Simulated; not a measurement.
# How long does CCSD(T) take for C2H2AlFMg?

C2H2AlFMg has 7 atoms, and is taken here as neutral and with spin multiplicity 1. A run at the CCSD(T)/def2-SVP level (88 basis functions) took 13 s, on 1 thread of an AMD EPYC (Zen 3). Every run below took under a minute.

Neighbour distances include: Mg–Al 2.61 Å, Al–F 1.67 Å, Al–C 2.01 Å, Mg–C 2.12 to 2.70 Å. Single points, run with an electronic-structure code. Hardware for each run: 1 thread of an AMD EPYC (Zen 3).

| Method | Basis | Energy (hartree) | Correlation energy (hartree) | Wall time | Notes |
| --- | --- | --- | --- | --- | --- |
| MP2 | def2-TZVPP (195 functions) | −618.78127 | −0.83488 | 9.9 s | 9 frozen orbitals |
| CCSD(T) | def2-SVP (88 functions) | −618.16008 | −0.58652 | 13 s | 9 frozen orbitals |

No cost ratio is given, since the runs differ in settings.

The CCSD(T)/def2-SVP run was launched with `dft run input.yaml --threads 1 --pin off --max-ram 2610MiB --events-out events.jsonl --progress --plain --runs-dir runs`.

Times are wall-clock times, each measured once on a host shared with other jobs, which makes it rough. The program was a development build of December 2026, and later builds may differ in speed. Unless noted, its times include a search for a lower state from other starts. Results belong to these settings; their convergence is not shown here.
